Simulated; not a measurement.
# Timings for RbCNO: PBE, HSE06 and more

The system is a crystal of composition RbCNO. A run at the HSE06 level (8 atoms, 4×4×4 k mesh) needed 52 s, on 4 threads of an AMD EPYC 9R45 (Zen 5). Every run below took under a minute.

Cell: 8 atoms, space group Ima2, edges of 5.772 Å, angles of 100.4°, 114.5° and 113.8°, 18.17 Å³ per atom. Single points with forces, stress and bands on a path, computed with an electronic-structure code. Settings: no spin polarisation. Each run used 4 threads of an AMD EPYC 9R45 (Zen 5).

| Method | Basis | k mesh | Gap (eV) | Pressure (GPa) | Largest force (eV/Å) | Wall time | Notes |
| --- | --- | --- | --- | --- | --- | --- | --- |
| PBE | PAW, 420 eV | 6×6×6 | 4.75 | 2.6 | 0.787 | 3.9 s |  |
| r²SCAN | PAW, 500 eV | 6×6×6 | 5.22 | 0.0 | 0.003 | 5.0 s |  |
| HSE06 | PAW, 420 eV | 4×4×4 | 6.16 | −0.1 | 0.666 | 52 s |  |
| PBE0 | PAW, 420 eV | 4×4×4 | 6.92 | −0.1 | 0.692 | 51 s | also fields on a grid |

No ratio to PBE is drawn for r²SCAN, HSE06 or PBE0, since the runs differ in settings.

Starting cell: 8 atoms, space group Ima2, edges of 5.912 Å, angles of 99.8°, 114.9° and 114.1°, 19.47 Å³ per atom. Relaxation of cell and atoms, computed with an electronic-structure code. Settings: plane waves to 500 eV with PAW; a 6×6×6 k mesh; no spin polarisation. r²SCAN took 24 s on 4 threads of an AMD EPYC 9R45 (Zen 5). Result: relaxed volume 18.17 Å³/atom, gap 5.22 eV.

The HSE06 run was launched with `dft run input.yaml --threads 4 --pin off --max-ram 5529MiB --backend cpu --events-out ev --progress --plain --runs-dir out`.

Times are wall-clock times, each measured once on a host shared with other jobs, which makes it rough. The times of the program are those of a development build of December 2026. Gaps are read on the k mesh, which can miss the band edges. Results belong to these settings; their convergence is not shown here.
